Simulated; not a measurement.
How long does r²SCAN take for CH4BO2?

CH4BO2 has 8 atoms, and is taken here with a charge of +1 and with spin multiplicity 1. A run at the r²SCAN-D4/def2-SVP level (76 basis functions) needed 1.1 s, on 2 threads of an Arm Neoverse V1. Every run below took under ten seconds.

Neighbour distances include: C–O 1.39 to 1.45 Å, B–O 1.33 to 1.46 Å, B–C 1.95 Å, O–H 0.97 Å. Single points, computed with an electronic-structure code. Hardware for each run: 2 threads of an Arm Neoverse V1.

Method     Basis                    Energy (hartree)  Wall time  Notes
r²SCAN-D4  def2-SVP (76 functions)  −215.25429        1.1 s      no search from other starts
HF         STO-3G (24 functions)    −211.64688        0.10 s

No cost ratio is given, since the runs differ in settings.

The r²SCAN-D4/def2-SVP run was launched with:
    dft run input.yaml --threads 2 --pin off --max-ram 4350MiB --events-out events.jsonl --progress --plain --runs-dir runs

Times are wall-clock times, each measured once on a host shared with other jobs, which makes it rough. The times of the program are those of a development build of December 2026. Unless noted, its times include a search for a lower state from other starts. The results hold for the settings shown, and need not be converged.
